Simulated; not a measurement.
CuGa15N16H at 4 levels of theory: results, times and hardware

The system is a supercell of composition CuGa15N16H with a charge of +1 per cell. A run at the HSE06 level (33 atoms, 1×1×1 shifted k mesh) needed 2.6 min, on 8 threads of an Arm Neoverse V1, building on an earlier run. Every run below took under five minutes.

Cell: 33 atoms, edges of 6.437, 6.437 and 10.487 Å, angles of 90°, 90° and 120°, 11.40 Å³ per atom. Single points with forces, computed with an electronic-structure code. Settings: a 1×1×1 shifted k mesh; spin-polarised; total moment held. Each one ran with 8 threads of an Arm Neoverse V1.

Method  Basis                         Gap (eV)  Largest force (eV/Å)  Net moment (μB)  Wall time  Notes
LDA     PAW (an earlier set), 420 eV  0.44      0.280                 2.00             7.7 s
PBE     PAW (an earlier set), 550 eV  0.54      0.017                 2.00             13 s
r²SCAN  PAW (an earlier set), 500 eV  0.84      0.387                 2.00             18 s
HSE06   PAW (an earlier set), 420 eV  1.85      0.417                 2.00             2.6 min    started from an earlier run; also populations, field gradients and analysis of states

No ratio to PBE is drawn for r²SCAN or HSE06, since the runs differ in settings. From LDA to HSE06 the gap goes from 0.44 to 1.85 eV. At one k point in this cell, the results of HSE06 may be off.

The HSE06 run was launched with:
    dft run input.yaml --threads 8 --pin off --max-ram 19783MiB --backend cpu --events-out ev --progress --plain --runs-dir out

Each time is the wall time of a single run on a host shared with other jobs, which makes it rough. The program was a development build of December 2026, and later builds may differ in speed. With spin, its times can include a search for a lower state. Gaps lie between the cell's highest filled and lowest empty level on the k mesh. The 1×1×1 mesh is coarse, and a denser one would cost more. The results hold for the settings shown, and need not be converged.
